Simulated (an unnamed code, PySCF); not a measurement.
# Timings for Al3H9: PBE, CCSD(T) and more

Al3H9 has 12 atoms, and is taken here as neutral and with spin multiplicity 1. A run at the CCSD(T)/def2-TZVPP level (252 basis functions) needed 4.1 min in the unnamed code, on 4 threads of an Arm Neoverse V2, building on an earlier run.

Neighbour distances: Al–Al 2.56 Å, Al–H 1.57 to 1.79 Å. Single points, computed with the unnamed code. Settings: no search from other starts; started from an earlier run. Each run used 4 threads of an Arm Neoverse V2.

| Method | Basis | Energy (hartree) | Correlation energy (hartree) | HOMO–LUMO gap (eV) | Wall time | Notes |
| --- | --- | --- | --- | --- | --- | --- |
| LDA | def2-TZVP (165 functions) | −729.39669 | – | 4.12 | 0.75 s |  |
| PBE-D4 | def2-TZVP (165 functions) | −732.22388 | – | 4.29 | 1.2 s |  |
| r²SCAN-D4 | def2-TZVP (165 functions) | −732.57091 | – | 4.78 | 2.7 s |  |
| B3LYP-D4 | def2-TZVP (165 functions) | −732.74511 | – | 6.01 | 1.7 s |  |
| BHLYP-D4 | def2-TZVP (165 functions) | −732.65405 | – | 8.35 | 1.8 s |  |
| r²SCAN0-D4 | def2-TZVP (165 functions) | −732.55798 | – | 6.52 | 3.3 s |  |
| PBE-QIDH | def2-TZVP (165 functions) | −732.02313 | – | – | 2.6 s | 15 frozen orbitals |
| MP2 | def2-TZVP (165 functions) | −731.22438 | −0.30074 | – | 1.1 s | 15 frozen orbitals |
| RPA@PBE | def2-TZVP (165 functions) | −731.52886 | −0.66310 | – | 2.3 s | 15 frozen orbitals |
| CCSD(T) | def2-TZVPP (252 functions) | −731.33095 | −0.40557 | – | 4.1 min | 15 frozen orbitals |

No ratio to PBE-D4/def2-TZVP is drawn for the higher levels, because of different settings or a start from an earlier run.

Another geometry was used too. Neighbour distances: Al–Al 2.58 Å, Al–H 1.55 to 1.83 Å. Single points, computed with PySCF 2.14.0. Each one ran with 1 thread of an Arm Neoverse V1.

| Method | Basis | Energy (hartree) | Correlation energy (hartree) | HOMO–LUMO gap (eV) | Dipole (D) | Notes |
| --- | --- | --- | --- | --- | --- | --- |
| SVWN5 | def2-TZVP (165 functions) | −729.40761 | – | 3.92 | 0.01 | also forces |
| HF | def2-SVP (99 functions) | −730.66096 | – | 12.00 | 0.01 | also forces |
| PBE0 | def2-SVP (99 functions) | −732.03243 | – | 6.03 | 0.01 | also forces |
| CCSD(T) | STO-3G (36 functions) | −722.24806 | −0.18149 | – | – | 15 frozen orbitals |

The CCSD(T)/def2-TZVPP run was launched with `dft run in.yaml --threads 4 --pin off --events-out ev --progress --plain --max-ram 3916MiB`.

Each time is the wall time of a single run on a host shared with other jobs, which makes it rough. The times of the unnamed code are those of a development build of December 2026. Results belong to these settings; their convergence is not shown here.
